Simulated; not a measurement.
# C6H4N2: results and run times by method

C6H4N2 has 12 atoms, and is taken here with a charge of +1 and with spin multiplicity 2. A run at the CCSD(T)/def2-TZVPP level (304 basis functions) finished in 53 s, on one NVIDIA H100 GPU and 2 threads of an AMD EPYC 7R13 (Zen 3). Every run below took under a minute.

Neighbour distances: C–N 1.15 to 1.33 Å, C–C 1.38 to 1.44 Å, C–H 1.08 to 1.09 Å. Single points, computed with an electronic-structure code. Settings: unrestricted. Each one ran with one NVIDIA H100 GPU and 2 threads of an AMD EPYC 7R13 (Zen 3).

| Method | Basis | Energy (hartree) | Correlation energy (hartree) | Wall time | Notes |
| --- | --- | --- | --- | --- | --- |
| PBE-D4 | def2-TZVPP (304 functions) | −339.88164 | – | 6.5 s |  |
| r²SCAN-D4 | def2-TZVPP (304 functions) | −340.09306 | – | 11 s |  |
| B3LYP-D4 | def2-TZVPP (304 functions) | −340.30310 | – | 6.0 s |  |
| PBE0-D4 | def2-TZVPP (304 functions) | −339.88480 | – | 5.5 s |  |
| ωB97M-V | def2-TZVPP (304 functions) | −340.16461 | – | 9.0 s |  |
| B2PLYP | def2-TZVPP (304 functions) | −340.00118 | – | 8.0 s | 8 frozen orbitals |
| MP2 | def2-QZVPP (576 functions) | −339.53556 | −1.29843 | 23 s | 8 frozen orbitals |
| CCSD(T) | def2-TZVPP (304 functions) | −339.55314 | −1.32973 | 53 s | 8 frozen orbitals |

No ratio to PBE-D4/def2-TZVPP is drawn for the higher levels, because of different settings or searches for a lower state. ⟨S²⟩ of the unrestricted determinant reaches 1.03, against 0.75 for a pure spin state.

The CCSD(T)/def2-TZVPP run was launched with `dft run in.yaml --threads 2 --pin off --events-out ev --progress --plain --max-ram 22528MiB --backend cuda --devices 0, --max-vram 18GiB`.

Times are wall-clock times, each measured once on a shared host, where other jobs can slow it. Other jobs may have used the GPU too. The times of the program are those of a development build of December 2026. Unless noted, its times include a search for a lower state from other starts. The results hold for the settings shown, and need not be converged.
